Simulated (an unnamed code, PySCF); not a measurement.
Timings for CH3Cl3OZr: CCSD(T) and more

CH3Cl3OZr (SMILES C[O][Zr]([Cl])([Cl])[Cl]) has 9 atoms, and is taken here as neutral and with spin multiplicity 1. A run at the CCSD(T)/def2-TZVPP level (286 basis functions) took 13 min in the unnamed code, on 4 threads of an Arm Neoverse V1.

Neighbour distances: Zr–Cl 2.34 Å, Zr–O 1.87 Å, C–O 1.40 Å, C–H 1.09 Å. Single points, computed with the unnamed code. Settings: core potential. Each one ran with 4 threads of an Arm Neoverse V1.

Method      Basis                       Energy (hartree)  Correlation energy (hartree)  HOMO–LUMO gap (eV)  Dipole (D)  Wall time  Notes
LDA         def2-TZVPP (286 functions)  −1537.72096       –                             5.06                –           2.6 s
revPBE-D4   def2-TZVPP (286 functions)  −1542.96454       –                             5.16                –           4.1 s
B97M-V      def2-TZVPP (286 functions)  −1542.83351       –                             5.75                –           23 s
r²SCAN-D4   def2-TZVPP (286 functions)  −1543.07661       –                             5.62                3.50        11 s       also forces
HSE06-D4    def2-TZVPP (286 functions)  −1542.57778       –                             6.59                –           8.0 s
PBE0-D4     def2-TZVPP (286 functions)  −1542.60792       –                             7.36                –           7.5 s
r²SCAN0-D4  def2-TZVPP (286 functions)  −1543.00915       –                             7.70                –           13 s
B2PLYP      def2-TZVPP (286 functions)  −1542.64152       –                             –                   –           12 s       17 frozen orbitals
MP2         def2-QZVPP (495 functions)  −1541.42973       −1.46021                      –                   –           33 s       17 frozen orbitals
RPA@PBE     def2-TZVPP (286 functions)  −1541.91443       −2.08517                      –                   –           11 s       17 frozen orbitals
CCSD(T)     def2-TZVPP (286 functions)  −1541.35187       −1.43035                      –                   –           13 min     17 frozen orbitals

With matching settings and hardware, B2PLYP/def2-TZVPP took about 4.7 times as long as LDA/def2-TZVPP, RPA@PBE/def2-TZVPP about 4.3 times and CCSD(T)/def2-TZVPP about 310 times. No ratio to LDA/def2-TZVPP is drawn for r²SCAN-D4/def2-TZVPP or MP2/def2-QZVPP, since the runs differ in settings.

Neighbour distances: Zr–Cl 2.34 Å, Zr–O 1.87 Å, C–O 1.40 Å, C–H 1.09 Å. Single points, run with PySCF 2.14.0. Settings: density fitting; core potential. Hardware for each run: 2 threads of an Arm Neoverse V2.

Method     Basis                       Energy (hartree)  Correlation energy (hartree)  HOMO–LUMO gap (eV)  Dipole (D)  Notes
PBE-D4     def2-TZVPP (286 functions)  −1542.52144       –                             5.13                3.49
r²SCAN-D4  def2-TZVPP (286 functions)  −1543.07673       –                             5.62                3.53
B3LYP-D4   def2-TZVPP (286 functions)  −1543.27530       –                             6.90                3.47
B2PLYP     def2-TZVPP (286 functions)  −1542.64134       –                             –                   –           17 frozen orbitals
MP2        def2-TZVPP (286 functions)  −1541.24185       −1.32058                      –                   –           17 frozen orbitals
CCSD(T)    def2-SVP (128 functions)    −1540.34633       −1.04130                      –                   –           17 frozen orbitals

The CCSD(T)/def2-TZVPP run was launched with:
    dft run in.yaml --threads 4 --pin off --events-out ev --progress --plain --max-ram 11315MiB

Times are wall-clock times, each measured once on a host shared with other jobs, which makes it rough. The times of the unnamed code are those of a development build of December 2026. Unless noted, its times include a search for a lower state from other starts. Results belong to these settings; their convergence is not shown here.
